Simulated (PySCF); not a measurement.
# Timings for InSiNH4Cl2: PBE, CCSD(T) and more

InSiNH4Cl2 has 9 atoms, and is taken here as neutral and with spin multiplicity 1. A run at the CCSD(T)/def2-SVP level (114 basis functions) needed 2.9 min in PySCF, on 2 threads of an Intel Xeon Platinum 8259CL (Cascade Lake). Every run below took under five minutes.

Neighbour distances include: In–Cl 2.30 to 2.31 Å, In–N 2.00 Å, Si–N 1.73 Å, Si–H 1.48 to 1.49 Å. Single points, run with PySCF 2.14.0. Settings: density fitting; core potential. Each one ran with 2 threads of an Intel Xeon Platinum 8259CL (Cascade Lake).

| Method | Basis | Energy (hartree) | Correlation energy (hartree) | HOMO–LUMO gap (eV) | Dipole (D) | Wall time | Notes |
| --- | --- | --- | --- | --- | --- | --- | --- |
| PBE-D4 | def2-TZVPP (263 functions) | −1456.79033 | – | 3.51 | 2.03 | 52 s |  |
| SVWN5 | def2-TZVPP (263 functions) | −1452.48214 | – | 3.36 | 2.10 | 36 s |  |
| r²SCAN-D4 | def2-TZVPP (263 functions) | −1457.33842 | – | 4.02 | 2.10 | 77 s |  |
| B3LYP-D4 | def2-TZVPP (263 functions) | −1457.51566 | – | 5.20 | 2.07 | 29 s |  |
| PBE0-D4 | def2-TZVPP (263 functions) | −1456.89829 | – | 5.72 | 2.06 | 29 s |  |
| ωB97M-V | def2-TZVPP (263 functions) | −1457.24087 | – | 9.93 | 2.01 | 2.3 min |  |
| B2PLYP | def2-TZVPP (263 functions) | −1456.74597 | – | – | – | 28 s | 20 frozen orbitals |
| MP2 | def2-TZVPP (263 functions) | −1455.12061 | −0.98864 | – | – | 11 s | 20 frozen orbitals |
| CCSD(T) | def2-SVP (114 functions) | −1454.31833 | −0.68491 | – | – | 2.9 min | 20 frozen orbitals |

On like hardware and at like settings, ωB97M-V/def2-TZVPP took about 2.6 times as long as PBE-D4/def2-TZVPP, B2PLYP/def2-TZVPP about 0.53 times and MP2/def2-TZVPP about 0.21 times. A ratio under one can come from fewer iterations or a quieter host. No ratio to PBE-D4/def2-TZVPP is drawn for CCSD(T)/def2-SVP, since the runs differ in settings.

The CCSD(T)/def2-SVP run was launched with `python input.py`.

Each time is the wall time of a single run on a host shared with other jobs, which makes it rough. Results belong to these settings; their convergence is not shown here.
